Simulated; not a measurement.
# How long does RPA@PBE take for Co3F6?

Co3F6 has 9 atoms, and is taken here as neutral and with spin multiplicity 2. A run at the RPA@PBE/def2-SVP level (177 basis functions) finished in 22 s, on 4 threads of an AMD EPYC 7R43 (Zen 3), building on an earlier run. Every run below took under five minutes.

Neighbour distances: Co–Co 2.71 to 3.13 Å, Co–F 1.74 to 2.12 Å. Single points, run with an electronic-structure code. Settings: unrestricted; no search from other starts. Each run used 4 threads of an AMD EPYC 7R43 (Zen 3).

| Method | Basis | Energy (hartree) | Correlation energy (hartree) | Wall time | Notes |
| --- | --- | --- | --- | --- | --- |
| PBE-D4 | def2-SVP (177 functions) | −4745.33266 | – | 25 s | started from an earlier run |
| r²SCAN-D4 | def2-TZVP (321 functions) | −4747.67509 | – | 91 s | started from an earlier run |
| HF | 6-31G (135 functions) | −4740.41045 | – | 38 s |  |
| B3LYP-D4 | 6-31G (135 functions) | −4747.05217 | – | 87 s |  |
| PBE0-D4 | def2-SVP (177 functions) | −4745.35950 | – | 56 s | started from an earlier run |
| MP2 | def2-SVP (177 functions) | −4742.11399 | −1.97825 | 46 s | 21 frozen orbitals; started from an earlier run |
| RPA@PBE | def2-SVP (177 functions) | −4742.91141 | −3.27818 | 22 s | 21 frozen orbitals; started from an earlier run |

With matching settings and hardware, B3LYP-D4/6-31G took about 2.3 times as long as HF/6-31G. No ratio to HF/6-31G is drawn for PBE0-D4/def2-SVP, MP2/def2-SVP or RPA@PBE/def2-SVP, since the runs differ in settings. ⟨S²⟩ of the unrestricted determinant reaches 4.66, against 0.75 for a pure spin state.

The RPA@PBE/def2-SVP run was launched with `dft run in.yaml --threads 4 --pin off --events-out ev --progress --plain --max-ram 6963MiB`.

Times are wall-clock times, each measured once on a shared host, where other jobs can slow it. The program was a development build of December 2026, and later builds may differ in speed. The results hold for the settings shown, and need not be converged.
